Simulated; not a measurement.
# The cost of calculations on AlSiNHCl

AlSiNHCl (SMILES N=[Si-][Al+][Cl]) has 5 atoms, and is taken here as neutral and with spin multiplicity 1. A run at the r²SCAN-D4/def2-SVP level (73 basis functions) finished in 0.54 s, on 2 threads of an Intel Xeon 6975P-C (Granite Rapids). Every run below took under ten seconds.

Neighbour distances: Al–Cl 2.08 Å, Al–Si 2.47 Å, Si–N 1.61 Å, N–H 1.01 Å. Single points, computed with an electronic-structure code. Each one ran with 2 threads of an Intel Xeon 6975P-C (Granite Rapids).
- r²SCAN-D4 (def2-SVP, 73 functions; no search from other starts): 0.54 s; energy −1046.99200 hartree, HOMO–LUMO gap 1.51 eV
- HF (STO-3G, 33 functions): 0.08 s; energy −1033.46436 hartree

No ratio is drawn from the two times, since the runs differ in settings.

The r²SCAN-D4/def2-SVP run was launched with `dft run input.yaml --threads 2 --pin off --max-ram 4350MiB --events-out events.jsonl --progress --plain --runs-dir runs`.

Times are wall-clock times, each measured once on a host shared with other jobs, which makes it rough. The times of the program are those of a development build of December 2026. Unless noted, its times include a search for a lower state from other starts. Results belong to these settings; their convergence is not shown here.
